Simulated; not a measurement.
How long does CCSD(T) take for GeNH6Br?

GeNH6Br has 9 atoms, and is taken here as neutral and with spin multiplicity 1. A run at the CCSD(T)/def2-TZVPP level (211 basis functions) finished in 2.5 min, on 4 threads of an Arm Neoverse V1.

Neighbour distances: Ge–Br 2.32 Å, Ge–H 1.53 to 1.54 Å, N–H 1.01 Å. No bond of normal length joins GeH3Br and NH3, which come within 3.02 Å. The geometry need not be a minimum. Single points, run with an electronic-structure code. Each one ran with 4 threads of an Arm Neoverse V1.

Method     Basis                       Energy (hartree)  Correlation energy (hartree)  HOMO–LUMO gap (eV)  Wall time  Notes
BLYP-D4    def2-TZVPP (211 functions)  −4709.64003       –                             –                   1.8 s
PBE-D4     def2-TZVPP (211 functions)  −4708.80253       –                             –                   1.8 s
B97M-V     def2-TZVPP (211 functions)  −4708.72316       –                             –                   8.0 s
r²SCAN-D4  def2-TZVPP (211 functions)  −4709.52310       –                             –                   3.8 s
HF         STO-3G (47 functions)       −4653.67401       –                             –                   0.20 s
B3LYP-D4   def2-TZVPP (211 functions)  −4709.67334       –                             –                   2.6 s
PBE0-D4    def2-TZVPP (211 functions)  −4708.95595       –                             7.51                2.9 s
ωB97M-V    def2-TZVPP (211 functions)  −4709.27953       –                             –                   9.0 s
B2PLYP     def2-TZVPP (211 functions)  −4708.77832       –                             –                   4.9 s      19 frozen orbitals
MP2        def2-QZVPP (415 functions)  −4707.26257       −1.37667                      –                   22 s       19 frozen orbitals
RPA@PBE    def2-TZVPP (211 functions)  −4706.97461       −1.23703                      –                   4.5 s      19 frozen orbitals
CCSD(T)    def2-TZVPP (211 functions)  −4706.62538       −0.83397                      –                   2.5 min    19 frozen orbitals

At the same numerical settings on the same kind of machine, B2PLYP/def2-TZVPP took about 2.7 times as long as PBE-D4/def2-TZVPP, RPA@PBE/def2-TZVPP about 2.5 times and CCSD(T)/def2-TZVPP about 83 times. No ratio to PBE-D4/def2-TZVPP is drawn for MP2/def2-QZVPP, since the runs differ in settings.

The CCSD(T)/def2-TZVPP run was launched with:
    dft run in.yaml --threads 4 --pin off --events-out ev --progress --plain --max-ram 9574MiB

Times are wall-clock times, each measured once on a host shared with other jobs, which makes it rough. The times of the program are those of a development build of December 2026. Unless noted, its times include a search for a lower state from other starts. The results hold for the settings shown, and need not be converged.
